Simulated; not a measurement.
# CH4AlBF2Mg: results and run times by method

CH4AlBF2Mg has 10 atoms, and is taken here as neutral and with spin multiplicity 1. A run at the r²SCAN-D4/def2-SVP level (112 basis functions) took 2.9 s, on 2 threads of an Arm Neoverse V1. Every run below took under ten seconds.

Neighbour distances include: Mg–Al 2.57 Å, Al–F 1.66 to 1.72 Å, Al–C 2.20 Å, Al–B 2.05 Å. Single points, computed with an electronic-structure code. Each run used 2 threads of an Arm Neoverse V1.

| Method | Basis | Energy (hartree) | Wall time | Notes |
| --- | --- | --- | --- | --- |
| r²SCAN-D4 | def2-SVP (112 functions) | −707.13890 | 2.9 s | no search from other starts |
| HF | STO-3G (42 functions) | −696.30747 | 0.20 s |  |

No cost ratio is given, since the runs differ in settings.

The r²SCAN-D4/def2-SVP run was launched with `dft run input.yaml --threads 2 --pin off --max-ram 4350MiB --events-out events.jsonl --progress --plain --runs-dir runs`.

Each time is the wall time of a single run on a host shared with other jobs, which makes it rough. The program was a development build of December 2026, and later builds may differ in speed. Unless noted, its times include a search for a lower state from other starts. The results hold for the settings shown, and need not be converged.
